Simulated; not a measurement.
# InSiH4O2: results and run times by method

InSiH4O2 (SMILES [OH][In][O][SiH3]) has 8 atoms, and is taken here as neutral and with spin multiplicity 2. A run at the CCSD(T)/def2-TZVPP level (210 basis functions) took 6.0 min, on 4 threads of an Arm Neoverse V2.

Neighbour distances: In–O 2.00 to 2.01 Å, Si–O 1.63 Å, Si–H 1.49 Å, O–H 0.96 Å. Single points, computed with an electronic-structure code. Settings: unrestricted; core potential. Each one ran with 4 threads of an Arm Neoverse V2.

| Method | Basis | Energy (hartree) | Correlation energy (hartree) | Dipole (D) | Wall time | Notes |
| --- | --- | --- | --- | --- | --- | --- |
| BLYP-D4 | def2-TZVPP (210 functions) | −632.55705 | – | – | 3.3 s |  |
| revPBE-D4 | def2-TZVPP (210 functions) | −632.56429 | – | – | 2.8 s |  |
| B97M-V | def2-TZVPP (210 functions) | −632.48891 | – | – | 11 s |  |
| r²SCAN-D4 | def2-TZVPP (210 functions) | −632.58392 | – | 1.17 | 6.5 s | also forces |
| CAM-B3LYP-D4 | def2-TZVPP (210 functions) | −632.55315 | – | – | 4.6 s |  |
| HSE06-D4 | def2-TZVPP (210 functions) | −632.31016 | – | – | 4.0 s |  |
| PBE0-D4 | def2-TZVPP (210 functions) | −632.32507 | – | – | 4.1 s |  |
| PBE-QIDH | def2-TZVPP (210 functions) | −632.01191 | – | – | 6.0 s | 11 frozen orbitals |
| MP2 | def2-QZVPP (386 functions) | −631.46976 | −1.10897 | – | 28 s | 11 frozen orbitals |
| RPA@PBE | def2-TZVPP (210 functions) | −631.62674 | −1.36344 | – | 7.5 s | 11 frozen orbitals |
| CCSD(T) | def2-TZVPP (210 functions) | −631.25899 | −0.91711 | – | 6.0 min | 11 frozen orbitals |

No ratio to BLYP-D4/def2-TZVPP is drawn for the higher levels, because of different settings or searches for a lower state.

The CCSD(T)/def2-TZVPP run was launched with `dft run in.yaml --threads 4 --pin off --events-out ev --progress --plain --max-ram 10444MiB`.

Each time is the wall time of a single run on a shared host, where other jobs can slow it. The program was a development build of December 2026, and later builds may differ in speed. Unless noted, its times include a search for a lower state from other starts. Results belong to these settings; their convergence is not shown here.
